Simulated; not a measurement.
# What PBEsol and r²SCAN cost for CaSnF6

The system is a crystal of composition CaSnF6. A relaxation of cell and atoms at the r²SCAN+rVV10 level (8 atoms, 6×6×4 k mesh) needed 21 s, on 4 threads of an Arm Neoverse V1. Every run below took under ten minutes.

Starting cell: 8 atoms, space group P4/mmm, edges of 3.517, 3.517 and 6.542 Å, angles of 90°, 10.12 Å³ per atom. Relaxation of cell and atoms, computed with an electronic-structure code. Settings: plane waves to 500 eV with PAW; a 6×6×4 k mesh; no spin polarisation. r²SCAN+rVV10 took 21 s on 4 threads of an Arm Neoverse V1. Result: relaxed volume 9.95 Å³/atom, gap 1.07 eV.

Starting cell: 8 atoms, space group P1, edges of 3.447, 3.500 and 7.062 Å, angles of 90.5°, 89.1° and 91.1°, 10.65 Å³ per atom. Relaxation of cell and atoms, computed with an electronic-structure code. Settings: plane waves to 420 eV with PAW; a 6×6×4 k mesh; no spin polarisation. PBEsol took 5.0 min on 4 threads of an Arm Neoverse V1. Result: relaxed volume 13.48 Å³/atom, gap 2.50 eV.

The r²SCAN+rVV10 run was launched with `dft run input.yaml --threads 4 --pin off --max-ram 4608MiB --backend cpu --events-out ev --progress --plain --runs-dir out`.

Each time is the wall time of a single run on a shared host, where other jobs can slow it. The program was a development build of December 2026, and later builds may differ in speed. Gaps are read on the k mesh, which can miss the band edges. The results hold for the settings shown, and need not be converged.
